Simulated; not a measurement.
C2H3IS: results and run times by method

C2H3IS (SMILES C=C(S)I) has 7 atoms, and is taken here as neutral and with spin multiplicity 1. A run at the CCSD(T)/def2-TZVPP level (196 basis functions) needed 2.1 min, on 2 threads of an Arm Neoverse V2. Every run below took under five minutes.

Neighbour distances include: C–I 2.09 Å, C–S 1.75 Å, C–C 1.33 Å, S–H 1.35 Å. Single points, run with an electronic-structure code. Settings: core potential. Hardware for each run: 2 threads of an Arm Neoverse V2.

Method      Basis                       Energy (hartree)  Correlation energy (hartree)  HOMO–LUMO gap (eV)  Dipole (D)  Wall time  Notes
LDA         def2-TZVPP (196 functions)  −771.41736        –                             3.66                –           1.3 s
BLYP-D4     def2-TZVPP (196 functions)  −773.85333        –                             3.63                –           2.3 s
B97M-V      def2-TZVPP (196 functions)  −773.81409        –                             4.20                –           11 s
r²SCAN-D4   def2-TZVPP (196 functions)  −773.97070        –                             4.10                1.60        5.5 s      also forces
HSE06-D4    def2-TZVPP (196 functions)  −773.69819        –                             4.92                –           3.5 s
PBE0-D4     def2-TZVPP (196 functions)  −773.71188        –                             5.70                –           3.4 s
r²SCANh-D4  def2-TZVPP (196 functions)  −773.95404        –                             4.84                –           6.0 s
PBE-QIDH    def2-TZVPP (196 functions)  −773.45361        –                             –                   –           7.5 s      11 frozen orbitals
MP2         def2-QZVPP (356 functions)  −772.90176        −1.20840                      –                   –           22 s       11 frozen orbitals
RPA@PBE     def2-TZVPP (196 functions)  −773.07501        −1.44327                      –                   –           6.5 s      11 frozen orbitals
CCSD(T)     def2-TZVPP (196 functions)  −772.71327        −1.03598                      –                   –           2.1 min    11 frozen orbitals

On like hardware and at like settings, PBE-QIDH/def2-TZVPP took about 5.8 times as long as LDA/def2-TZVPP, RPA@PBE/def2-TZVPP about 5.0 times and CCSD(T)/def2-TZVPP about 98 times. No ratio to LDA/def2-TZVPP is drawn for r²SCAN-D4/def2-TZVPP or MP2/def2-QZVPP, since the runs differ in settings.

The CCSD(T)/def2-TZVPP run was launched with:
    dft run in.yaml --threads 2 --pin off --events-out ev --progress --plain --max-ram 4352MiB

Times are wall-clock times, each measured once on a shared host, where other jobs can slow it. The program was a development build of December 2026, and later builds may differ in speed. Unless noted, its times include a search for a lower state from other starts. Results belong to these settings; their convergence is not shown here.
